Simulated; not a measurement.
# The cost of calculations on Si31AsH

The system is a supercell of composition Si31AsH with a charge of −1 per cell. A run at the HSE06 level (33 atoms, 1×1×1 shifted k mesh) took 29 s, on 8 threads of an Intel Xeon 6975P-C (Granite Rapids), building on an earlier run. Every run below took under a minute.

Cell: 33 atoms, edges of 9.474 Å, angles of 109.5°, 19.84 Å³ per atom. Single points with forces, computed with an electronic-structure code. Settings: a 1×1×1 shifted k mesh; spin-polarised; total moment held. Hardware for each run: 8 threads of an Intel Xeon 6975P-C (Granite Rapids).
- PBE (plane waves to 550 eV with PAW (an earlier set)): 4.9 s; gap 0.16 eV, largest force 0.033 eV/Å, net moment 1.00 μB
- r²SCAN (plane waves to 500 eV with PAW (an earlier set)): 6.9 s; gap 0.24 eV, largest force 0.234 eV/Å, net moment 1.00 μB
- HSE06 (plane waves to 420 eV with PAW (an earlier set); started from an earlier run; also populations, field gradients and analysis of states): 29 s; largest force 0.236 eV/Å

No ratio to PBE is drawn for r²SCAN or HSE06, since the runs differ in settings. At one k point in this cell, the results of HSE06 may be off.

The HSE06 run was launched with `dft run input.yaml --threads 8 --pin off --max-ram 18841MiB --backend cpu --events-out ev --progress --plain --runs-dir out`.

Times are wall-clock times, each measured once on a host shared with other jobs, which makes it rough. The program was a development build of December 2026, and later builds may differ in speed. With spin, its times can include a search for a lower state. Gaps lie between the cell's highest filled and lowest empty level on the k mesh. The 1×1×1 mesh is coarse, and a denser one would cost more. Results belong to these settings; their convergence is not shown here.
